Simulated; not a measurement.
# The cost of calculations on CH6BGa

CH6BGa (SMILES C[BH2-][GaH+]) has 9 atoms, and is taken here as neutral and with spin multiplicity 1. A run at the r²SCAN-D4/def2-SVP level (90 basis functions) took 1.6 s, on 2 threads of an Arm Neoverse V1. Every run below took under ten seconds.

Neighbour distances include: Ga–B 2.34 Å, B–C 1.60 Å, Ga–H 1.85 Å, C–H 1.09 Å. Single points, run with an electronic-structure code. Each one ran with 2 threads of an Arm Neoverse V1.

| Method | Basis | Energy (hartree) | Wall time | Notes |
| --- | --- | --- | --- | --- |
| r²SCAN-D4 | def2-SVP (90 functions) | −1991.00859 | 1.6 s | no search from other starts |
| HF | STO-3G (34 functions) | −1966.01865 | 0.52 s |  |

No ratio is drawn from the two times, since the runs differ in settings.

The r²SCAN-D4/def2-SVP run was launched with `dft run input.yaml --threads 2 --pin off --max-ram 4350MiB --events-out events.jsonl --progress --plain --runs-dir runs`.

Times are wall-clock times, each measured once on a host shared with other jobs, which makes it rough. The times of the program are those of a development build of December 2026. Unless noted, its times include a search for a lower state from other starts. Results belong to these settings; their convergence is not shown here.
